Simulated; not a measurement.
# What r²SCAN and CCSD(T) cost for C7H4O

C7H4O (SMILES C#Cc1c(C=C)c1=O) has 12 atoms, and is taken here as neutral and with spin multiplicity 1. A run at the CCSD(T)/def2-SVP level (132 basis functions) finished in 18 s, on 4 threads of an Arm Neoverse V1. Every run below took under a minute.

Neighbour distances: C–O 1.20 Å, C–C 1.22 to 1.45 Å, C–H 1.08 to 1.09 Å. Single points, run with an electronic-structure code. Each one ran with 4 threads of an Arm Neoverse V1.

| Method | Basis | Energy (hartree) | Correlation energy (hartree) | Wall time | Notes |
| --- | --- | --- | --- | --- | --- |
| MP2 | def2-TZVPP (304 functions) | −343.51484 | −1.28570 | 6.6 s | 8 frozen orbitals |
| CCSD(T) | def2-SVP (132 functions) | −342.98269 | −1.14276 | 18 s | 8 frozen orbitals |

No ratio is drawn from the two times, since the runs differ in settings.

Another geometry was used too. Neighbour distances: C–O 1.19 Å, C–C 1.21 to 1.45 Å, C–H 1.05 to 1.08 Å. Single point, run with an electronic-structure code. Settings: def2-SVP (132 functions); no search from other starts. r²SCAN-D4 took 1.4 s on 4 threads of an Arm Neoverse V1. Result: energy −343.74978 hartree.

The CCSD(T)/def2-SVP run was launched with `dft run input.yaml --threads 4 --pin off --max-ram 7830MiB --events-out events.jsonl --progress --plain --runs-dir runs`.

Times are wall-clock times, each measured once on a host shared with other jobs, which makes it rough. The times of the program are those of a development build of December 2026. Unless noted, its times include a search for a lower state from other starts. The results hold for the settings shown, and need not be converged.
